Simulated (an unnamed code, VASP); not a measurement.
# Al31SiN32: PBEsol and HSE06

The system is a supercell of composition Al31SiN32 with a charge of −1 per cell. A run at the HSE06 level (64 atoms, 1×1×1 shifted k mesh) finished in 7.0 s in the unnamed code, on one NVIDIA GB200 GPU and 8 threads of an Arm Neoverse V2.

Cell: 64 atoms, edges of 8.755 Å, angles of 90°, 10.49 Å³ per atom. Single point with forces, populations and analysis of states, computed with the unnamed code. Settings: plane waves to 420 eV with PAW; a 1×1×1 shifted k mesh; no spin polarisation; symmetry off. HSE06 took 7.0 s on one NVIDIA GB200 GPU and 8 threads of an Arm Neoverse V2. Result: gap 0.46 eV, largest force 0.052 eV/Å.

At one k point in this cell, the results of HSE06 may be off.

The cell is the same as above. Single point with forces and stress, computed with VASP 6.6.1. Settings: plane waves to 520 eV with PAW (Al, N, Si); a 1×1×1 shifted k mesh; no spin polarisation; symmetry off. PBEsol result: largest force 0.220 eV/Å.

A busy host probably lengthened the run of PBEsol.

The HSE06 run was launched with `dft run in.yaml --threads 8 --pin off --max-ram 118750MiB --runs-dir r --events-out ev --progress --plain --backend cuda --devices 0, --max-vram 170GiB`.

Times are wall-clock times, each measured once on a shared host, where other jobs can slow it. Other jobs may have used the GPU too. The unnamed code was a development build of December 2026, and later builds may differ in speed. Gaps lie between the cell's highest filled and lowest empty level on the k mesh. The 1×1×1 mesh is coarse, and a denser one would cost more. The results hold for the settings shown, and need not be converged.
